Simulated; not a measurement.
# Timings for CFSiSn: r²SCAN, CCSD(T) and more

CFSiSn (SMILES F[C]1=[Si]=[Sn]1) has 4 atoms, and is taken here as neutral and with spin multiplicity 2. A run at the CCSD(T)/def2-SVP level (72 basis functions) needed 35 s, on 1 thread of an Intel Xeon at 2.5 GHz (Skylake/Cascade Lake).

Neighbour distances: Sn–Si 2.69 Å, Sn–C 2.23 Å, Si–C 1.75 Å, C–F 1.32 Å. Single points, run with an electronic-structure code. Settings: unrestricted; core potential. Each run used 1 thread of an Intel Xeon at 2.5 GHz (Skylake/Cascade Lake).

| Method | Basis | Energy (hartree) | Correlation energy (hartree) | Dipole (D) | Wall time | Notes |
| --- | --- | --- | --- | --- | --- | --- |
| PBE0 | def2-TZVPD (176 functions) | −641.47171 | – | 1.41 | 29 s | also forces |
| MP2 | def2-TZVPP (154 functions) | −640.35866 | −0.79880 | – | 75 s | 11 frozen orbitals |
| CCSD(T) | def2-SVP (72 functions) | −639.80385 | −0.52424 | – | 35 s | 11 frozen orbitals |

No ratio to PBE0/def2-TZVPD is drawn for MP2/def2-TZVPP or CCSD(T)/def2-SVP, since the runs differ in settings.

Another geometry was used too. Neighbour distances: Sn–Si 2.65 Å, Sn–C 2.12 Å, Si–C 1.81 Å, C–F 1.37 Å. Single point, run with an electronic-structure code. Settings: def2-SVP (72 functions); unrestricted; no search from other starts; core potential. r²SCAN-D4 took 7.8 s on 1 thread of an Intel Xeon at 2.5 GHz (Skylake/Cascade Lake). Result: energy −641.43657 hartree.

The CCSD(T)/def2-SVP run was launched with `dft run input.yaml --threads 1 --pin off --max-ram 2610MiB --events-out events.jsonl --progress --plain --runs-dir runs`.

Each time is the wall time of a single run on a host shared with other jobs, which makes it rough. The program was a development build of December 2026, and later builds may differ in speed. Unless noted, its times include a search for a lower state from other starts. Results belong to these settings; their convergence is not shown here.
